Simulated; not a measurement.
# The cost of calculations on Si3H4O

Si3H4O has 8 atoms, and is taken here with a charge of +1 and with spin multiplicity 2. A run at the r²SCAN-D4/def2-SVP level (88 basis functions) finished in 4.5 s, on 2 threads of an Intel Xeon Platinum 8259CL (Cascade Lake). Every run below took under ten seconds.

Neighbour distances: Si–Si 2.25 Å, Si–O 1.63 Å, Si–H 1.47 to 1.50 Å, O–H 0.95 Å. No bond of normal length joins Si2H2O and SiH2, which come within 2.84 Å. Single points, run with an electronic-structure code. Settings: unrestricted. Hardware for each run: 2 threads of an Intel Xeon Platinum 8259CL (Cascade Lake).

| Method | Basis | Energy (hartree) | Wall time | Notes |
| --- | --- | --- | --- | --- |
| r²SCAN-D4 | def2-SVP (88 functions) | −945.21496 | 4.5 s | no search from other starts |
| HF | STO-3G (36 functions) | −932.62638 | 1.3 s |  |

No ratio is drawn from the two times, since the runs differ in settings. ⟨S²⟩ of the unrestricted determinant reaches 1.06, against 0.75 for a pure spin state.

The r²SCAN-D4/def2-SVP run was launched with `dft run input.yaml --threads 2 --pin off --max-ram 4350MiB --events-out events.jsonl --progress --plain --runs-dir runs`.

Times are wall-clock times, each measured once on a shared host, where other jobs can slow it. The times of the program are those of a development build of December 2026. Unless noted, its times include a search for a lower state from other starts. Results belong to these settings; their convergence is not shown here.
